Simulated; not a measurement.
The cost of calculations on VAs

The system is a crystal of composition VAs. A run at the r²SCAN level (2 atoms, 18×18×14 k mesh) took 15 s, on 1 thread of an Intel Xeon 6975P-C (Granite Rapids). Every run below took under a minute.

Cell: 2 atoms, space group P-6m2, edges of 3.255, 3.255 and 3.311 Å, angles of 90°, 90° and 120°, 15.19 Å³ per atom. Single points with forces and stress, computed with an electronic-structure code. Settings: an 18×18×14 k mesh; no spin polarisation. Each run used 1 thread of an Intel Xeon 6975P-C (Granite Rapids).

Method  Basis        Gap (eV)  Pressure (GPa)  Wall time  Notes
PBE     PAW, 420 eV  none      0.0             25 s       also bands on a path, DOS, Bader charges, populations and fields on a grid
r²SCAN  PAW, 500 eV  none      −2.4            15 s

No ratio is drawn from the two times, since the runs differ in settings.

The r²SCAN run was launched with:
    dft run input.yaml --threads 1 --pin off --max-ram 2560MiB --backend cpu --events-out ev --progress --plain --runs-dir out

Each time is the wall time of a single run on a host shared with other jobs, which makes it rough. The program was a development build of December 2026, and later builds may differ in speed. Results belong to these settings; their convergence is not shown here.
